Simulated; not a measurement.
SrO10: results and run times by method

The system is a periodic cell of composition SrO10. A run at the r²SCAN level (22 atoms, 6×6×4 k mesh) took 2.2 min, on 1 thread of an Arm Neoverse V2.

Cell: 22 atoms, space group P4/mcc, edges of 5.802, 5.802 and 8.984 Å, angles of 90°, 13.75 Å³ per atom. Single points with forces, stress, populations and field gradients, run with an electronic-structure code. Settings: a 6×6×4 k mesh; no spin polarisation. Hardware for each run: 1 thread of an Arm Neoverse V2.

Method  Basis        Gap (eV)  Pressure (GPa)  Largest force (eV/Å)  Wall time  Notes
PBE     PAW, 420 eV  none      −2.2            0.833                 66 s       also fields on a grid
r²SCAN  PAW, 500 eV  none      −5.8            1.613                 2.2 min

No ratio is drawn from the two times, since the runs differ in settings. The forces show that the atoms are well away from equilibrium.

The r²SCAN run was launched with:
    dft run input.yaml --threads 1 --pin off --max-ram 2560MiB --backend cpu --events-out ev --progress --plain --runs-dir out

Each time is the wall time of a single run on a shared host, where other jobs can slow it. The times of the program are those of a development build of December 2026. Results belong to these settings; their convergence is not shown here.
